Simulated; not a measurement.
# What r²SCAN and MP2 cost for Si2NHOF

Si2NHOF (SMILES F[Si]12N[Si]1O2) has 6 atoms, and is taken here as neutral and with spin multiplicity 2. A run at the MP2/def2-TZVPP level (191 basis functions) took 35 s, on 1 thread of an Intel Xeon at 2.5 GHz (Skylake/Cascade Lake).

Neighbour distances include: Si–Si 2.52 Å, Si–F 1.63 Å, Si–O 1.69 to 1.72 Å, Si–N 1.75 to 1.76 Å. Single points, run with an electronic-structure code. Settings: unrestricted. Each run used 1 thread of an Intel Xeon at 2.5 GHz (Skylake/Cascade Lake).
- PBE0 (def2-TZVPD, 212 functions; also forces): 33 s; energy −809.17547 hartree, dipole 2.58 D
- MP2 (def2-TZVPP, 191 functions; 13 frozen orbitals): 35 s; energy −808.33285 hartree, correlation energy −0.87074 hartree
- CCSD(T) (def2-SVP, 83 functions; 13 frozen orbitals): 47 s; energy −807.66474 hartree, correlation energy −0.71950 hartree

No ratio to PBE0/def2-TZVPD is drawn for MP2/def2-TZVPP or CCSD(T)/def2-SVP, since the runs differ in settings.

Another geometry was used too. Neighbour distances include: Si–Si 2.54 Å, Si–F 1.63 Å, Si–O 1.67 to 1.68 Å, Si–N 1.75 to 1.77 Å. Single point, computed with an electronic-structure code. Settings: def2-SVP (83 functions); unrestricted; no search from other starts. r²SCAN-D4 took 9.0 s on 1 thread of an Intel Xeon at 2.5 GHz (Skylake/Cascade Lake). Result: energy −808.98892 hartree.

The MP2/def2-TZVPP run was launched with `dft run input.yaml --threads 1 --pin off --max-ram 2610MiB --events-out events.jsonl --progress --plain --runs-dir runs`.

Times are wall-clock times, each measured once on a host shared with other jobs, which makes it rough. The times of the program are those of a development build of December 2026. Unless noted, its times include a search for a lower state from other starts. Results belong to these settings; their convergence is not shown here.
